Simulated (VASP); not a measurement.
# Timings for K: LDA and r²SCAN

The system is a crystal of composition K. A run at the r²SCAN level (1 atom, 3×5×5 shifted k mesh) finished in 70 s in VASP, with 1 MPI rank on an Intel Xeon 6975P-C (Granite Rapids).

Cell: 2 atoms, space group Cmmm, edges of 4.942, 4.942 and 8.677 Å, angles of 90°, 90° and 118.9°, 92.77 Å³ per atom. Single point with forces, stress and fields on a grid, run with VASP 6.6.1. Settings: plane waves to 520 eV with PAW (K_sv); a 5×5×3 k mesh; no spin polarisation. LDA took 2.3 min with 1 MPI rank on an AMD EPYC 7571. Result: no gap, pressure −0.7 GPa.

Another cell: 1 atom, space group Cmmm, edges of 5.676, 3.894 and 4.123 Å, angles of 61.8°, 90° and 90°, 80.34 Å³ per atom. Single point, run with VASP 6.6.1. Settings: plane waves to 520 eV with PAW (K_sv); a 3×5×5 shifted k mesh; no spin polarisation. r²SCAN took 70 s with 1 MPI rank on an Intel Xeon 6975P-C (Granite Rapids). Result: no gap, pressure 0.9 GPa.

The time of r²SCAN includes a first step with PBE, which took 6.3 s.

Each step of the r²SCAN run was launched with `mpirun -np 1 vasp_std > vasp.out`.

Each time is the wall time of a single run on a shared host, where other jobs can slow it. The results hold for the settings shown, and need not be converged.
